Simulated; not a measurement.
# How long does ωB97 take for CHClNOSi?

CHClNOSi (SMILES O=C=N[SiH]Cl) has 6 atoms, and is taken here as neutral and with spin multiplicity 4, which need not be its ground state. A run at the ωB97/def2-mTZVPP level (126 basis functions) finished in 7.5 s, on 4 threads of an Intel Xeon Platinum 8581C (Emerald Rapids). Every run below took under ten seconds.

Neighbour distances include: Si–Cl 2.05 Å, Si–N 1.70 Å, C–O 1.16 Å, C–N 1.20 Å. Single points, computed with an electronic-structure code. Settings: unrestricted. Hardware for each run: 4 threads of an Intel Xeon Platinum 8581C (Emerald Rapids).

| Method | Basis | Energy (hartree) | Wall time |
| --- | --- | --- | --- |
| wPBEh | cc-pVDZ (83 functions) | −917.78249 | 1.8 s |
| ωB97 | def2-mTZVPP (126 functions) | −918.19697 | 7.5 s |

No ratio is drawn from the two times, since the runs differ in settings.

The ωB97/def2-mTZVPP run was launched with `dft run in.yaml --threads 4 --pin off --events-out ev --progress --plain --max-ram 10444MiB`.

Each time is the wall time of a single run on a shared host, where other jobs can slow it. The program was a development build of December 2026, and later builds may differ in speed. Unless noted, its times include a search for a lower state from other starts. The results hold for the settings shown, and need not be converged.
